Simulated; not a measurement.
# C5H9AlO4 at 11 levels of theory: results, times and hardware

C5H9AlO4 (SMILES CC1=CC(C)=[O+][Al-]([OH])([OH])[O]1) has 19 atoms, and is taken here as neutral and with spin multiplicity 1. A run at the CCSD(T)/def2-TZVPP level (447 basis functions) finished in 74 s, on one NVIDIA H100 GPU and 4 threads of an AMD EPYC 7R13 (Zen 3).

Neighbour distances include: Al–O 1.70 to 1.82 Å, C–O 1.27 Å, C–C 1.39 to 1.49 Å, O–H 0.95 Å. Single points, computed with an electronic-structure code. Each one ran with one NVIDIA H100 GPU and 4 threads of an AMD EPYC 7R13 (Zen 3).

| Method | Basis | Energy (hartree) | Correlation energy (hartree) | HOMO–LUMO gap (eV) | Dipole (D) | Wall time | Notes |
| --- | --- | --- | --- | --- | --- | --- | --- |
| LDA | def2-TZVPP (447 functions) | −734.73244 | – | 3.43 | – | 2.9 s |  |
| revPBE-D4 | def2-TZVPP (447 functions) | −739.55899 | – | 3.46 | – | 2.6 s |  |
| B97M-V | def2-TZVPP (447 functions) | −739.59052 | – | 4.02 | – | 4.3 s |  |
| r²SCAN-D4 | def2-TZVPP (447 functions) | −739.45126 | – | 3.91 | 5.04 | 4.5 s | also forces |
| BHLYP-D4 | def2-TZVPP (447 functions) | −739.48576 | – | 7.59 | – | 3.4 s |  |
| HSE06-D4 | def2-TZVPP (447 functions) | −739.03737 | – | 4.76 | – | 3.8 s |  |
| PBE0-D4 | def2-TZVPP (447 functions) | −739.06905 | – | 5.54 | – | 2.8 s |  |
| B2PLYP | def2-TZVPP (447 functions) | −739.24790 | – | – | – | 4.7 s | 14 frozen orbitals |
| MP2 | def2-QZVPP (853 functions) | −738.40273 | −1.96017 | – | – | 11 s | 14 frozen orbitals |
| RPA@PBE | def2-TZVPP (447 functions) | −739.16068 | −2.86517 | – | – | 10 s | 14 frozen orbitals |
| CCSD(T) | def2-TZVPP (447 functions) | −738.35321 | −1.94166 | – | – | 74 s | 14 frozen orbitals |

No ratio to LDA/def2-TZVPP is drawn for the higher levels, because of different settings or a GPU on a shared host.

The CCSD(T)/def2-TZVPP run was launched with `dft run in.yaml --threads 4 --pin off --events-out ev --progress --plain --max-ram 46080MiB --backend cuda --devices 0, --max-vram 37GiB`.

Times are wall-clock times, each measured once on a host shared with other jobs, which makes it rough. Other jobs may have used the GPU too. The program was a development build of December 2026, and later builds may differ in speed. Unless noted, its times include a search for a lower state from other starts. Results belong to these settings; their convergence is not shown here.
